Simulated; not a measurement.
# GaSi3H9 at 3 levels of theory: results, times and hardware

GaSi3H9 (SMILES [SiH3][SiH]([SiH3])[GaH2]) has 13 atoms, and is taken here as neutral and with spin multiplicity 1. A run at the CCSD(T)/def2-SVP level (131 basis functions) finished in 26 s, on 2 threads of an Intel Xeon Platinum 8375C (Ice Lake).

Neighbour distances: Ga–Si 2.43 Å, Si–Si 2.36 Å, Ga–H 1.58 Å, Si–H 1.49 to 1.50 Å. Single points, run with an electronic-structure code. Each one ran with 2 threads of an Intel Xeon Platinum 8375C (Ice Lake).

| Method | Basis | Energy (hartree) | Correlation energy (hartree) | Wall time | Notes |
| --- | --- | --- | --- | --- | --- |
| MP2 | def2-TZVPP (300 functions) | −2795.91247 | −0.61500 | 18 s | 24 frozen orbitals |
| CCSD(T) | def2-SVP (131 functions) | −2795.34978 | −0.60718 | 26 s | 24 frozen orbitals |

No cost ratio is given, since the runs differ in settings.

Another geometry was used too. Neighbour distances: Ga–Si 2.41 Å, Si–Si 2.34 to 2.35 Å, Ga–H 1.63 Å, Si–H 1.46 to 1.49 Å. Single point, computed with an electronic-structure code. Settings: def2-SVP (131 functions); no search from other starts. r²SCAN-D4 took 2.8 s on 2 threads of an Intel Xeon Platinum 8375C (Ice Lake). Result: energy −2798.10003 hartree, HOMO–LUMO gap 4.13 eV.

The CCSD(T)/def2-SVP run was launched with `dft run input.yaml --threads 2 --pin off --max-ram 4350MiB --events-out events.jsonl --progress --plain --runs-dir runs`.

Times are wall-clock times, each measured once on a shared host, where other jobs can slow it. The times of the program are those of a development build of December 2026. Unless noted, its times include a search for a lower state from other starts. The results hold for the settings shown, and need not be converged.
